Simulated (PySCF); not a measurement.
# How long does B3LYP take for C6H6N2?

C6H6N2 (SMILES C=Cc1cccnn1) has 14 atoms, and is taken here as neutral and with spin multiplicity 1. An NMR calculation at the B3LYP/IGLO-II level (212 basis functions) needed 21 s in PySCF, on 1 thread of an Arm Neoverse V1.

Neighbour distances: N–N 1.29 Å, C–N 1.32 to 1.33 Å, C–C 1.33 to 1.46 Å, C–H 1.08 Å. NMR calculations, run with PySCF 2.14.0 (with in-house routines). Settings: density fitting. Each run used 1 thread of an Arm Neoverse V1.

| Method | Basis | Mean C shielding (ppm) | Mean H shielding (ppm) | HOMO–LUMO gap (eV) | Wall time | Notes |
| --- | --- | --- | --- | --- | --- | --- |
| PBE | pcSseg-1 (166 functions) | 44.4 | 24.29 | 2.38 | 27 s |  |
| B3LYP | IGLO-II (212 functions) | 43.9 | 24.94 | 4.47 | 21 s |  |
| PBE0 | pcSseg-1 (166 functions) | 46.0 | 24.22 | 4.92 | 24 s | also field gradients, a triplet excitation and fields on a grid |

No ratio to PBE/pcSseg-1 is drawn for B3LYP/IGLO-II or PBE0/pcSseg-1, since the runs differ in settings.

Times are wall-clock times, each measured once on a host shared with other jobs, which makes it rough. Results belong to these settings; their convergence is not shown here.
